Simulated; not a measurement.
# Timings for C3H6BeLi: HF and r²SCAN

C3H6BeLi has 11 atoms, and is taken here as neutral and with spin multiplicity 2. A run at the r²SCAN-D4/def2-SVP level (90 basis functions) took 3.3 s, on 2 threads of an Arm Neoverse V1. Every run below took under ten seconds.

Neighbour distances include: C–C 1.36 to 1.41 Å, Be–C 1.90 to 2.03 Å, Li–C 2.48 to 2.54 Å, Li–Be 2.16 Å. Single points, computed with an electronic-structure code. Settings: unrestricted. Hardware for each run: 2 threads of an Arm Neoverse V1.

| Method | Basis | Energy (hartree) | Wall time | Notes |
| --- | --- | --- | --- | --- |
| r²SCAN-D4 | def2-SVP (90 functions) | −139.90649 | 3.3 s | no search from other starts |
| HF | STO-3G (31 functions) | −137.36401 | 0.28 s |  |

No cost ratio is given, since the runs differ in settings.

The r²SCAN-D4/def2-SVP run was launched with `dft run input.yaml --threads 2 --pin off --max-ram 4350MiB --events-out events.jsonl --progress --plain --runs-dir runs`.

Times are wall-clock times, each measured once on a host shared with other jobs, which makes it rough. The times of the program are those of a development build of December 2026. Unless noted, its times include a search for a lower state from other starts. The results hold for the settings shown, and need not be converged.
